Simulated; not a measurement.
# C2H7AlO: results and run times by method

C2H7AlO (SMILES C[CH](O)[AlH2]) has 11 atoms, and is taken here as neutral and with spin multiplicity 1. A geometry optimisation at the B3LYP/cc-pVDZ level (95 basis functions) finished in 64 s, on 2 threads of an Arm Neoverse V1. Every run below took under five minutes.

Neighbour distances at the start include: Al–C 2.04 Å, C–O 1.37 Å, C–C 1.46 Å, Al–H 1.53 to 1.62 Å. Geometry optimisations, run with an electronic-structure code.

| Method | Basis | Energy (hartree) | Dipole (D) | Wall time | Hardware | Notes |
| --- | --- | --- | --- | --- | --- | --- |
| PBE-D4 | def2-SVP (95 functions) | −397.52680 | 2.62 | 38 s | 2 threads, Arm Neoverse V1 |  |
| B3LYP | cc-pVDZ (95 functions) | −398.07729 | 2.50 | 64 s | 2 threads, Arm Neoverse V1 | unrestricted |
| PBE0-D4 | STO-3G (31 functions) | −392.86569 | 1.08 | 12 s | 1 thread, Arm Neoverse V2 | no search from other starts |

No ratio to PBE-D4/def2-SVP is drawn for B3LYP/cc-pVDZ or PBE0-D4/STO-3G, since the runs differ in hardware or settings.

The B3LYP/cc-pVDZ run was launched with `dft run input.yaml --threads 2 --pin off --max-ram 3072MiB --backend cpu --events-out ev --progress --plain --runs-dir out`.

Each time is the wall time of a single run on a shared host, where other jobs can slow it. The program was a development build of December 2026, and later builds may differ in speed. Unless noted, its times include a search for a lower state from other starts. The results hold for the settings shown, and need not be converged.
